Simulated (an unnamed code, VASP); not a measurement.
# Timings for Mg5S5: r²SCAN

The system is an interface cell of composition Mg5S5. A relaxation of the atoms and part of the cell at the r²SCAN level (10 atoms, 9×9×2 k mesh) finished in 27 s in the unnamed code, on 4 threads of an Intel Xeon 6975P-C (Granite Rapids).

Starting cell: 10 atoms, edges of 4.005, 4.005 and 16.350 Å, angles of 90°, 90° and 120°. Relaxation of the atoms and part of the cell, computed with the unnamed code. Further output: fields on a grid. Settings: plane waves to 500 eV with PAW (an earlier set); a 9×9×2 k mesh; no spin polarisation. r²SCAN took 27 s on 4 threads of an Intel Xeon 6975P-C (Granite Rapids). Result: gap 4.17 eV.

Another structure of this composition: 10 atoms, edges of 3.996, 3.996 and 16.266 Å, angles of 90°, 90° and 120°. Single point with forces and stress, computed with VASP 6.6.1. Settings: plane waves to 520 eV with PAW (Mg, S); a 9×9×2 k mesh; no spin polarisation; PBEsol. Result: gap 3.35 eV.

The r²SCAN run was launched with `dft run input.yaml --threads 4 --pin off --max-ram 10240MiB --backend cpu --events-out ev --progress --plain --runs-dir out`.

Each time is the wall time of a single run on a host shared with other jobs, which makes it rough. The unnamed code was a development build of December 2026, and later builds may differ in speed. Gaps lie between the cell's highest filled and lowest empty level on the k mesh. The results hold for the settings shown, and need not be converged.
